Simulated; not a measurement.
# Timings for Zr15CO32: PBE and r²SCAN

The system is a supercell of composition Zr15CO32. A run at the r²SCAN level (48 atoms, 3×3×3 k mesh) finished in 3.0 min, on 4 threads of an Arm Neoverse V2.

Starting cell: 48 atoms, edges of 8.895 Å, angles of 107.5°, 110.5° and 110.4°, 11.28 Å³ per atom. Relaxation of the atoms, run with an electronic-structure code. Further output: populations, fields on a grid and field gradients. Settings: plane waves to 420 eV with PAW; a 3×3×3 k mesh; no spin polarisation. PBE took 16 min on 4 threads of an Arm Neoverse V2. Result: gap 3.58 eV.

Cell: 48 atoms, edges of 8.895 Å, angles of 107.5°, 110.5° and 110.4°, 11.28 Å³ per atom. Its atoms' positions may differ from those above. Single point with forces, stress, populations and field gradients, run with an electronic-structure code. Settings: plane waves to 500 eV with PAW; a 3×3×3 k mesh; no spin polarisation. r²SCAN took 3.0 min on 4 threads of an Arm Neoverse V2. Result: gap 4.06 eV, pressure 2.2 GPa, largest force 0.447 eV/Å.

The r²SCAN run was launched with `dft run input.yaml --threads 4 --pin off --max-ram 8192MiB --backend cpu --events-out ev --progress --plain --runs-dir out`.

Each time is the wall time of a single run on a shared host, where other jobs can slow it. The times of the program are those of a development build of December 2026. Gaps lie between the cell's highest filled and lowest empty level on the k mesh. Results belong to these settings; their convergence is not shown here.
